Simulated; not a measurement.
# Hf2MoIr at 2 levels of theory: results, times and hardware

The system is a crystal of composition Hf2MoIr. A relaxation of cell and atoms at the r²SCAN level (4 atoms, 12×12×12 k mesh) finished in 2.7 min, on 1 thread of an Intel Xeon Platinum 8259CL (Cascade Lake). Every run below took under five minutes.

Starting cell: 4 atoms, space group Fm-3m, edges of 4.649 Å, angles of 60°, 17.76 Å³ per atom. Relaxations of cell and atoms, run with an electronic-structure code. Settings: a 12×12×12 k mesh; no spin polarisation.

| Method | Basis | Relaxed volume (Å³/atom) | Gap (eV) | Wall time | Hardware |
| --- | --- | --- | --- | --- | --- |
| PBE | PAW, 420 eV | 17.73 | none | 65 s | 1 thread, Arm Neoverse V1 |
| r²SCAN | PAW, 500 eV | 17.45 | none | 2.7 min | 1 thread, Intel Xeon Platinum 8259CL (Cascade Lake) |

No cost ratio is given, since the runs differ in hardware and settings.

The r²SCAN run was launched with `dft run input.yaml --threads 1 --pin off --max-ram 2560MiB --backend cpu --events-out ev --progress --plain --runs-dir out`.

Each time is the wall time of a single run on a host shared with other jobs, which makes it rough. The program was a development build of December 2026, and later builds may differ in speed. Results belong to these settings; their convergence is not shown here.
